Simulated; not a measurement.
# What PBE and PBE0 cost for Ga4H6O9

Ga4H6O9 has 19 atoms, and is taken here with a charge of +1 and with spin multiplicity 2. A run at the PBE0-D4/def2-SVP level (284 basis functions) took 41 s, on 4 threads of an Arm Neoverse V1, building on an earlier run. Every run below took under a minute.

Neighbour distances include: Ga–Ga 2.66 to 2.87 Å, Ga–O 1.75 to 2.08 Å, O–O 1.32 Å, Ga–H 1.53 Å. Single points, run with an electronic-structure code. Settings: def2-SVP (284 functions); unrestricted; no search from other starts; started from an earlier run. Hardware for each run: 4 threads of an Arm Neoverse V1.

| Method | Energy (hartree) | Wall time |
| --- | --- | --- |
| PBE-D4 | −8376.72347 | 20 s |
| PBE0-D4 | −8376.85635 | 41 s |

No cost ratio is given, because of a start from an earlier run.

The PBE0-D4 run was launched with `dft run in.yaml --threads 4 --pin off --events-out ev --progress --plain --max-ram 6963MiB`.

Each time is the wall time of a single run on a shared host, where other jobs can slow it. The program was a development build of December 2026, and later builds may differ in speed. The results hold for the settings shown, and need not be converged.
